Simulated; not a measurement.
# Timings for C2H6INSi: PBE, CCSD(T) and more

C2H6INSi (SMILES NC=C[SiH2]I) has 11 atoms, and is taken here as neutral and with spin multiplicity 1. A run at the CCSD(T)/def2-TZVPP level (269 basis functions) finished in 7.1 min, on 4 threads of an Arm Neoverse V1. Every run below took under ten minutes.

Neighbour distances include: Si–I 2.48 Å, Si–C 1.82 Å, C–N 1.36 Å, C–C 1.35 Å. Single points, run with an electronic-structure code. Settings: core potential. Each one ran with 4 threads of an Arm Neoverse V1.

| Method | Basis | Energy (hartree) | Correlation energy (hartree) | HOMO–LUMO gap (eV) | Dipole (D) | Wall time | Notes |
| --- | --- | --- | --- | --- | --- | --- | --- |
| PBE-D4 | def2-TZVPP (269 functions) | −721.54266 | – | 3.85 | 2.83 | 3.4 s | also forces |
| r²SCAN-D4 | def2-TZVPP (269 functions) | −721.88304 | – | 4.28 | 2.90 | 7.0 s | also forces |
| PBE0-D4 | def2-TZVPP (269 functions) | −721.60909 | – | 5.76 | – | 4.7 s |  |
| ωB97M-V | def2-TZVPP (269 functions) | −721.76697 | – | 9.75 | 2.84 | 17 s | also forces |
| ωB97X-V | def2-TZVPP (269 functions) | −721.76912 | – | 10.01 | – | 12 s |  |
| B2PLYP | def2-TZVPP (269 functions) | −721.46260 | – | – | – | 9.0 s | 12 frozen orbitals |
| MP2 | def2-QZVPP (503 functions) | −720.75508 | −1.37254 | – | – | 34 s | 12 frozen orbitals |
| CCSD(T) | def2-TZVPP (269 functions) | −720.56780 | −1.20158 | – | – | 7.1 min | 12 frozen orbitals |

At the same numerical settings on the same kind of machine, r²SCAN-D4/def2-TZVPP took about 2.1 times as long as PBE-D4/def2-TZVPP, and ωB97M-V/def2-TZVPP about 5.0 times. No ratio to PBE-D4/def2-TZVPP is drawn for the other higher levels, since the runs differ in settings.

The CCSD(T)/def2-TZVPP run was launched with `dft run in.yaml --threads 4 --pin off --events-out ev --progress --plain --max-ram 10444MiB`.

Times are wall-clock times, each measured once on a host shared with other jobs, which makes it rough. The program was a development build of December 2026, and later builds may differ in speed. Unless noted, its times include a search for a lower state from other starts. The results hold for the settings shown, and need not be converged.
